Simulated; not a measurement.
# What PBE and CCSD(T) cost for SiH2OCl2

SiH2OCl2 has 6 atoms, and is taken here as neutral and with spin multiplicity 1. A run at the CCSD(T)/def2-TZVPP level (185 basis functions) finished in 39 s, on 2 threads of an Arm Neoverse V2. Every run below took under a minute.

Neighbour distances: Si–Cl 2.14 Å, Si–O 2.09 Å, O–H 0.97 Å. Single points, run with an electronic-structure code. Each run used 2 threads of an Arm Neoverse V2.

| Method | Basis | Energy (hartree) | Correlation energy (hartree) | HOMO–LUMO gap (eV) | Wall time | Notes |
| --- | --- | --- | --- | --- | --- | --- |
| BLYP-D4 | def2-TZVPP (185 functions) | −1286.47478 | – | – | 1.7 s |  |
| PBE-D4 | def2-TZVPP (185 functions) | −1285.88438 | – | – | 1.7 s |  |
| B97M-V | def2-TZVPP (185 functions) | −1286.14139 | – | – | 7.0 s |  |
| r²SCAN-D4 | def2-TZVPP (185 functions) | −1286.35430 | – | – | 3.7 s |  |
| B3LYP-D4 | def2-TZVPP (185 functions) | −1286.53835 | – | – | 2.1 s |  |
| PBE0-D4 | def2-TZVPP (185 functions) | −1285.97961 | – | 5.97 | 2.5 s |  |
| ωB97M-V | def2-TZVPP (185 functions) | −1286.39760 | – | – | 7.5 s |  |
| B2PLYP | def2-TZVPP (185 functions) | −1286.05028 | – | – | 4.1 s | 16 frozen orbitals |
| MP2 | def2-QZVPP (327 functions) | −1284.95971 | −0.81317 | – | 11 s | 16 frozen orbitals |
| RPA@PBE | def2-TZVPP (185 functions) | −1285.25923 | −1.20221 | – | 3.6 s | 16 frozen orbitals |
| CCSD(T) | def2-TZVPP (185 functions) | −1284.92647 | −0.81792 | – | 39 s | 16 frozen orbitals |

With matching settings and hardware, B2PLYP/def2-TZVPP took about 2.4 times as long as PBE-D4/def2-TZVPP, RPA@PBE/def2-TZVPP about 2.1 times and CCSD(T)/def2-TZVPP about 23 times. No ratio to PBE-D4/def2-TZVPP is drawn for MP2/def2-QZVPP, since the runs differ in settings.

The CCSD(T)/def2-TZVPP run was launched with `dft run in.yaml --threads 2 --pin off --events-out ev --progress --plain --max-ram 4352MiB`.

Times are wall-clock times, each measured once on a host shared with other jobs, which makes it rough. The program was a development build of December 2026, and later builds may differ in speed. Unless noted, its times include a search for a lower state from other starts. The results hold for the settings shown, and need not be converged.
